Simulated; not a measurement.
# How long does CCSD(T) take for CH3GeN?

CH3GeN (SMILES [CH2]1[NH+]=[Ge-]1) has 6 atoms, and is taken here as neutral and with spin multiplicity 1. A run at the CCSD(T)/def2-TZVPP level (152 basis functions) took 24 s, on 2 threads of an Arm Neoverse V2.

Neighbour distances include: Ge–N 1.75 Å, Ge–C 1.99 Å, C–N 1.46 Å, N–H 1.01 Å. Single points, computed with an electronic-structure code. Hardware for each run: 2 threads of an Arm Neoverse V2.
- r²SCAN-D4 (def2-SVP, 75 functions; no search from other starts): 0.86 s; energy −2171.22016 hartree
- HF (STO-3G, 31 functions): 0.10 s; energy −2144.58292 hartree

No ratio is drawn from the two times, since the runs differ in settings.

Another geometry was used too. Neighbour distances include: Ge–N 1.78 Å, Ge–C 2.03 Å, C–N 1.44 Å, N–H 1.01 Å. Single point, run with an electronic-structure code. Settings: def2-TZVPP (152 functions). CCSD(T) (11 frozen orbitals) took 24 s on 2 threads of an Arm Neoverse V2. Result: energy −2170.06129 hartree, correlation energy −0.65331 hartree.

The CCSD(T)/def2-TZVPP run was launched with `dft run input.yaml --threads 2 --pin off --max-ram 4350MiB --events-out events.jsonl --progress --plain --runs-dir runs`.

Times are wall-clock times, each measured once on a shared host, where other jobs can slow it. The program was a development build of December 2026, and later builds may differ in speed. Unless noted, its times include a search for a lower state from other starts. The results hold for the settings shown, and need not be converged.
